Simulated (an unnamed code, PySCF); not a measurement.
# C2H7ClO2Si at 10 levels of theory: results, times and hardware

C2H7ClO2Si (SMILES CO[SiH](Cl)OC) has 13 atoms, and is taken here as neutral and with spin multiplicity 1. A run at the CCSD(T)/def2-TZVPP level (306 basis functions) finished in 27 s in the unnamed code, on one NVIDIA H100 GPU and 2 threads of an AMD EPYC 7R13 (Zen 3).

Neighbour distances include: Si–Cl 2.06 Å, Si–O 1.62 Å, C–O 1.41 Å, Si–H 1.48 Å. Single points, computed with the unnamed code. Each one ran with one NVIDIA H100 GPU and 2 threads of an AMD EPYC 7R13 (Zen 3).

| Method | Basis | Energy (hartree) | Correlation energy (hartree) | HOMO–LUMO gap (eV) | Dipole (D) | Wall time | Notes |
| --- | --- | --- | --- | --- | --- | --- | --- |
| PBE-D4 | def2-TZVPP (306 functions) | −980.21011 | – | 7.00 | 0.88 | 23 s | also forces |
| r²SCAN-D4 | def2-TZVPP (306 functions) | −980.63986 | – | 7.81 | 0.92 | 20 s | also forces |
| B3LYP-D4 | def2-TZVPP (306 functions) | −980.87463 | – | 8.96 | 0.97 | 22 s | also forces |
| PBE0-D4 | def2-TZVPP (306 functions) | −980.29058 | – | 9.47 | – | 14 s |  |
| ωB97X-V | def2-TZVPP (306 functions) | −980.63043 | – | 13.94 | – | 20 s |  |
| B2PLYP | def2-TZVPP (306 functions) | −980.39606 | – | – | – | 32 s | 14 frozen orbitals |
| MP2 | def2-QZVPP (578 functions) | −979.48115 | −1.21477 | – | – | 25 s | 14 frozen orbitals |
| CCSD(T) | def2-TZVPP (306 functions) | −979.45371 | −1.22114 | – | – | 27 s | 14 frozen orbitals |

No ratio to PBE-D4/def2-TZVPP is drawn for the higher levels, because of different settings or a GPU on a shared host. A busy host probably lengthened these runs.

Another geometry was used too. Neighbour distances include: Si–Cl 2.07 Å, Si–O 1.63 to 1.64 Å, C–O 1.40 to 1.41 Å, Si–H 1.48 Å. NMR calculations, run with PySCF 2.14.0 (with in-house routines). Settings: pcSseg-1 (151 functions); density fitting. Each run used 1 thread of an Arm Neoverse N1.

| Method | Mean C shielding (ppm) | Mean H shielding (ppm) | HOMO–LUMO gap (eV) |
| --- | --- | --- | --- |
| PBE | 127.6 | 27.25 | 7.26 |
| B3LYP | 127.6 | 27.54 | 9.24 |

The CCSD(T)/def2-TZVPP run was launched with `dft run in.yaml --threads 2 --pin off --events-out ev --progress --plain --max-ram 32768MiB --backend cuda --devices 0, --max-vram 18GiB`.

Each time is the wall time of a single run on a shared host, where other jobs can slow it. Other jobs may have used the GPU too. The unnamed code was a development build of December 2026, and later builds may differ in speed. Unless noted, its times include a search for a lower state from other starts. Results belong to these settings; their convergence is not shown here.
